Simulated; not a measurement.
# The cost of calculations on Al2B6

Al2B6 has 8 atoms, and is taken here with a charge of +1 and with spin multiplicity 2. A run at the PBE0-D4/def2-TZVP level (260 basis functions) needed 9.0 s, on 4 threads of an AMD EPYC 9R45 (Zen 5). Every run below took under a minute.

Neighbour distances: Al–B 2.18 to 2.44 Å, B–B 1.58 to 2.07 Å. Single points, computed with an electronic-structure code. Settings: def2-TZVP (260 functions); unrestricted; no search from other starts. Each run used 4 threads of an AMD EPYC 9R45 (Zen 5).

| Method | Energy (hartree) | Wall time | Notes |
| --- | --- | --- | --- |
| PBE-D4 | −633.04639 | 2.3 s | started from an earlier run |
| r²SCAN-D4 | −633.37977 | 10 s | started from an earlier run |
| PBE0-D4 | −633.09649 | 9.0 s |  |

No ratio to PBE-D4 is drawn for r²SCAN-D4 or PBE0-D4, because of different settings or a start from an earlier run.

The PBE0-D4 run was launched with `dft run in.yaml --threads 4 --pin off --events-out ev --progress --plain --max-ram 4787MiB`.

Each time is the wall time of a single run on a shared host, where other jobs can slow it. The times of the program are those of a development build of December 2026. Results belong to these settings; their convergence is not shown here.
